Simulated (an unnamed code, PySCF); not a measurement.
# What r²SCAN cost for C7H7N

C7H7N (SMILES C=CC(=C)C=CC#N) has 15 atoms, and is taken here as neutral and with spin multiplicity 1.

Neighbour distances: C–N 1.15 Å, C–C 1.33 to 1.47 Å, C–H 1.08 Å. Single points, computed with the unnamed code. Hardware for each run: 2 threads of an Arm Neoverse V1.

| Method | Basis | Energy (hartree) | HOMO–LUMO gap (eV) | Wall time | Notes |
| --- | --- | --- | --- | --- | --- |
| r²SCAN-D4 | def2-SVP (147 functions) | −325.18853 | 3.48 | 4.2 s | no search from other starts |
| HF | STO-3G (47 functions) | −319.50624 | – | 0.32 s |  |

No cost ratio is given, since the runs differ in settings.

Neighbour distances: C–N 1.15 Å, C–C 1.33 to 1.47 Å, C–H 1.08 Å. TDDFT calculation with polarisability, computed with PySCF 2.14.0 (with in-house routines). Settings: def2-SVPD (216 functions); density fitting; PBE0 (6 singlets and 2 triplets). Result: lowest singlet excitation 4.53 eV, HOMO–LUMO gap 5.00 eV.

The r²SCAN-D4/def2-SVP run was launched with `dft run input.yaml --threads 2 --pin off --max-ram 5220MiB --events-out events.jsonl --progress --plain --runs-dir runs`.

Times are wall-clock times, each measured once on a host shared with other jobs, which makes it rough. The unnamed code was a development build of December 2026, and later builds may differ in speed. Unless noted, its times include a search for a lower state from other starts. The results hold for the settings shown, and need not be converged.
